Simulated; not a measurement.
# What PBE and HSE06 cost for MgTi6O16

The system is a supercell of composition MgTi6O16 with a charge of −4 per cell. A run at the HSE06 level (23 atoms, 1×1×1 shifted k mesh) finished in 6.8 s, on 8 threads of an Intel Xeon 6975P-C (Granite Rapids). Every run below took under ten seconds.

Cell: 23 atoms, edges of 6.567, 6.567 and 5.927 Å, angles of 90°, 11.11 Å³ per atom. Single points with forces, run with an electronic-structure code. Settings: no spin polarisation. Each one ran with 8 threads of an Intel Xeon 6975P-C (Granite Rapids).
- PBE (plane waves to 420 eV with PAW (an earlier set); 2×2×2 shifted mesh): 1.6 s; gap 1.85 eV, largest force 0.099 eV/Å
- r²SCAN (plane waves to 500 eV with PAW (an earlier set); 1×1×1 shifted mesh): 1.4 s; gap 2.17 eV, largest force 0.373 eV/Å
- HSE06 (plane waves to 420 eV with PAW (an earlier set); 1×1×1 shifted mesh): 6.8 s; gap 3.47 eV, largest force 1.008 eV/Å

No ratio to PBE is drawn for r²SCAN or HSE06, since the runs differ in settings.

The HSE06 run was launched with `dft run input.yaml --threads 8 --pin off --max-ram 19783MiB --backend cpu --events-out ev --progress --plain --runs-dir out`.

Each time is the wall time of a single run on a shared host, where other jobs can slow it. The program was a development build of December 2026, and later builds may differ in speed. Gaps lie between the cell's highest filled and lowest empty level on the k mesh. The 1×1×1 mesh is coarse, and a denser one would cost more. Results belong to these settings; their convergence is not shown here.
